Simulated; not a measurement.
# The cost of calculations on AlNH2Te

AlNH2Te (SMILES [NH]1[AlH][Te]1) has 5 atoms, and is taken here as neutral and with spin multiplicity 1. A run at the CCSD(T)/def2-TZVPP level (151 basis functions) needed 30 s, on 2 threads of an Arm Neoverse V1.

Neighbour distances include: Al–Te 2.45 Å, N–Te 2.20 Å, Al–N 1.77 Å, Al–H 1.57 Å. Single points, run with an electronic-structure code. Settings: def2-TZVPP (151 functions); core potential. Each one ran with 2 threads of an Arm Neoverse V1.

| Method | Energy (hartree) | Correlation energy (hartree) | HOMO–LUMO gap (eV) | Wall time | Notes |
| --- | --- | --- | --- | --- | --- |
| PBE-D4 | −566.23799 | – | – | 1.6 s |  |
| r²SCAN-D4 | −566.48879 | – | – | 3.2 s |  |
| B3LYP-D4 | −566.55840 | – | – | 2.1 s |  |
| PBE0-D4 | −566.27428 | – | 3.71 | 2.0 s |  |
| ωB97M-V | −566.37374 | – | – | 8.0 s |  |
| CCSD(T) | −565.31582 | −0.75901 | – | 30 s | 10 frozen orbitals |

At the same numerical settings on the same kind of machine, r²SCAN-D4 took about 2.1 times as long as PBE-D4, ωB97M-V about 5.2 times and CCSD(T) about 19 times.

The CCSD(T) run was launched with `dft run in.yaml --threads 2 --pin off --events-out ev --progress --plain --max-ram 4352MiB`.

Each time is the wall time of a single run on a host shared with other jobs, which makes it rough. The program was a development build of December 2026, and later builds may differ in speed. Unless noted, its times include a search for a lower state from other starts. The results hold for the settings shown, and need not be converged.
